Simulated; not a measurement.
# CsSrI3 at 3 levels of theory: results, times and hardware

The system is a crystal of composition CsSrI3. A run at the HSE06 level (5 atoms, 2×2×2 k mesh) took 1.7 min, on 4 threads of an Intel Xeon at 2.5 GHz (Skylake/Cascade Lake). Every run below took under five minutes.

Cell: 5 atoms, space group Pm-3m, edges of 6.425 Å, angles of 90°, 53.05 Å³ per atom. Single points with forces, stress and bands on a path, computed with an electronic-structure code. Settings: no spin polarisation. Hardware for each run: 4 threads of an Intel Xeon at 2.5 GHz (Skylake/Cascade Lake).

| Method | Basis | k mesh | Gap (eV) | Pressure (GPa) | Wall time | Notes |
| --- | --- | --- | --- | --- | --- | --- |
| PBE | PAW, 420 eV | 4×4×4 | 3.66 | 0.3 | 5.9 s |  |
| r²SCAN | PAW, 500 eV | 4×4×4 | 4.30 | 0.0 | 11 s |  |
| HSE06 | PAW, 420 eV | 2×2×2 | 4.60 | 0.3 | 1.7 min | also fields on a grid |

No ratio to PBE is drawn for r²SCAN or HSE06, since the runs differ in settings.

The HSE06 run was launched with `dft run input.yaml --threads 4 --pin off --max-ram 4608MiB --backend cpu --events-out ev --progress --plain --runs-dir out`.

Each time is the wall time of a single run on a shared host, where other jobs can slow it. The program was a development build of December 2026, and later builds may differ in speed. Gaps are read on the k mesh, which can miss the band edges. Results belong to these settings; their convergence is not shown here.
